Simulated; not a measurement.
CH2S2 at 2 levels of theory: results, times and hardware

CH2S2 has 5 atoms, and is taken here as neutral and with spin multiplicity 1. A geometry optimisation at the B3LYP-D4/def2-SVP level (60 basis functions) took 17 s, on 1 thread of an Arm Neoverse V2.

Neighbour distances at the start: C–S 1.55 Å. No bond of normal length joins H, H and CS2, which come within 0.78 Å. Geometry optimisations, computed with an electronic-structure code. Settings: def2-SVP (60 functions).

Method    Energy (hartree)  Dipole (D)  Wall time  Hardware                    Notes
PBE-D4    −835.00003        0.08        15 s       2 threads, Arm Neoverse V1
B3LYP-D4  −835.42588        0.08        17 s       1 thread, Arm Neoverse V2   no search from other starts

No cost ratio is given, since the runs differ in hardware and settings.

The B3LYP-D4 run was launched with:
    dft run input.yaml --threads 1 --pin off --max-ram 2048MiB --backend cpu --events-out ev --progress --plain --runs-dir out

Each time is the wall time of a single run on a host shared with other jobs, which makes it rough. The times of the program are those of a development build of December 2026. Unless noted, its times include a search for a lower state from other starts. The results hold for the settings shown, and need not be converged.
